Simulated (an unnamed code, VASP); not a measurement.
# The cost of calculations on TlGaF6

The system is a crystal of composition TlGaF6. A relaxation of cell and atoms at the r²SCAN+rVV10 level (8 atoms, 6×6×4 k mesh) finished in 2.6 min in the unnamed code, on 4 threads of an Intel Xeon Platinum 8488C (Sapphire Rapids).

Starting cell: 8 atoms, space group Amm2, edges of 4.001, 4.001 and 7.959 Å, angles of 90°, 90° and 98.8°, 15.74 Å³ per atom. Relaxation of cell and atoms, computed with the unnamed code. Further output: fields on a grid. Settings: plane waves to 500 eV with PAW; a 6×6×4 k mesh; no spin polarisation. r²SCAN+rVV10 took 2.6 min on 4 threads of an Intel Xeon Platinum 8488C (Sapphire Rapids). Result: relaxed volume 14.84 Å³/atom, gap 2.03 eV.

The cell is the same as at the start above. Single point with forces and stress, run with VASP 6.6.1. Settings: plane waves to 600 eV with PAW (F, Ga_d, Tl_d); a 6×6×4 k mesh; no spin polarisation; PBEsol. Result: gap 1.20 eV, pressure 0.1 GPa, largest force 0.044 eV/Å.

The r²SCAN+rVV10 run was launched with `dft run input.yaml --threads 4 --pin off --max-ram 4608MiB --backend cpu --events-out ev --progress --plain --runs-dir out`.

Times are wall-clock times, each measured once on a shared host, where other jobs can slow it. The times of the unnamed code are those of a development build of December 2026. Gaps are read on the k mesh, which can miss the band edges. Results belong to these settings; their convergence is not shown here.
